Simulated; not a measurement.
# Timings for Li12: PBE, CCSD(T) and more

Li12 has 12 atoms, and is taken here as neutral and with spin multiplicity 1. A run at the CCSD(T)/def2-TZVP level (168 basis functions) needed 66 s, on 4 threads of an Arm Neoverse V2, building on an earlier run. Every run below took under five minutes.

Neighbour distances: Li–Li 2.54 to 3.19 Å. Single points, run with an electronic-structure code. Settings: def2-TZVP (168 functions); no search from other starts; started from an earlier run. Each run used 4 threads of an Arm Neoverse V2.

| Method | Energy (hartree) | Correlation energy (hartree) | HOMO–LUMO gap (eV) | Dipole (D) | Wall time | Notes |
| --- | --- | --- | --- | --- | --- | --- |
| PBE | −89.98795 | – | 0.44 | 1.01 | 2.4 s | also forces |
| revPBE | −90.25831 | – | 0.45 | – | 2.2 s |  |
| r²SCAN | −90.18311 | – | 0.51 | – | 4.8 s |  |
| HF | −89.35427 | – | 3.90 | – | 0.80 s |  |
| B3LYP | −90.30534 | – | 1.17 | – | 2.5 s |  |
| PBE0 | −90.03414 | – | 1.30 | – | 2.3 s |  |
| ωB97M-V | −90.10377 | – | 3.52 | – | 11 s |  |
| PBE-QIDH | −90.05025 | – | – | – | 5.5 s | no frozen orbitals |
| RPA@PBE | −90.47130 | −1.15016 | – | – | 5.5 s | no frozen orbitals |
| CCSD(T) | −90.00146 | −0.64719 | – | – | 66 s | no frozen orbitals |

No ratio to PBE is drawn for the higher levels, since the runs differ in settings.

The CCSD(T) run was launched with `dft run in.yaml --threads 4 --pin off --events-out ev --progress --plain --max-ram 3916MiB`.

Each time is the wall time of a single run on a host shared with other jobs, which makes it rough. The times of the program are those of a development build of December 2026. Results belong to these settings; their convergence is not shown here.
